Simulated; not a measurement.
# The cost of calculations on Al3BiP2

The system is a crystal of composition Al3BiP2. A run at the HSE06 level (6 atoms, 4×4×4 k mesh) took 64 s, on 4 threads of an Arm Neoverse V1. Every run below took under five minutes.

Cell: 6 atoms, space group Imm2, edges of 7.043 Å, angles of 146.5°, 60° and 131.7°, 23.77 Å³ per atom. Single points with forces and stress, computed with an electronic-structure code. Settings: plane waves to 420 eV with PAW; no spin polarisation. Each one ran with 4 threads of an Arm Neoverse V1.
- PBEsol (6×6×6 mesh): 5.2 s; gap 0.24 eV, pressure −0.4 GPa, largest force 0.052 eV/Å
- HSE06 (4×4×4 mesh; also fields on a grid): 64 s; gap 0.85 eV, pressure −0.2 GPa, largest force 0.036 eV/Å

No ratio is drawn from the two times, since the runs differ in settings.

The HSE06 run was launched with `dft run input.yaml --threads 4 --pin off --max-ram 4608MiB --backend cpu --events-out ev --progress --plain --runs-dir out`.

Each time is the wall time of a single run on a shared host, where other jobs can slow it. The program was a development build of December 2026, and later builds may differ in speed. Gaps are read on the k mesh, which can miss the band edges. The results hold for the settings shown, and need not be converged.
